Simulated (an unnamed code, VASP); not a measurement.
What r²SCAN cost for ZrSe

The system is a crystal of composition ZrSe. A relaxation of cell and atoms at the r²SCAN level (2 atoms, 14×14×14 k mesh) finished in 54 s in the unnamed code, on 1 thread of an Arm Neoverse V2.

Starting cell: 2 atoms, space group Fm-3m, edges of 3.828 Å, angles of 60°, 19.84 Å³ per atom. Relaxation of cell and atoms, run with the unnamed code. Settings: plane waves to 500 eV with PAW; a 14×14×14 k mesh; no spin polarisation. r²SCAN took 54 s on 1 thread of an Arm Neoverse V2. Result: relaxed volume 20.50 Å³/atom, no gap.

Another cell: 2 atoms, space group Fm-3m, edges of 3.878 Å, angles of 60°, 20.61 Å³ per atom. Single point, computed with VASP 6.6.1. Settings: plane waves to 520 eV with PAW (Se, Zr_sv); a 14×14×14 k mesh; no spin polarisation; PBE. Result: no gap, pressure 0.1 GPa.

The r²SCAN run was launched with:
    dft run input.yaml --threads 1 --pin off --max-ram 2560MiB --backend cpu --events-out ev --progress --plain --runs-dir out

Times are wall-clock times, each measured once on a host shared with other jobs, which makes it rough. The times of the unnamed code are those of a development build of December 2026. The results hold for the settings shown, and need not be converged.
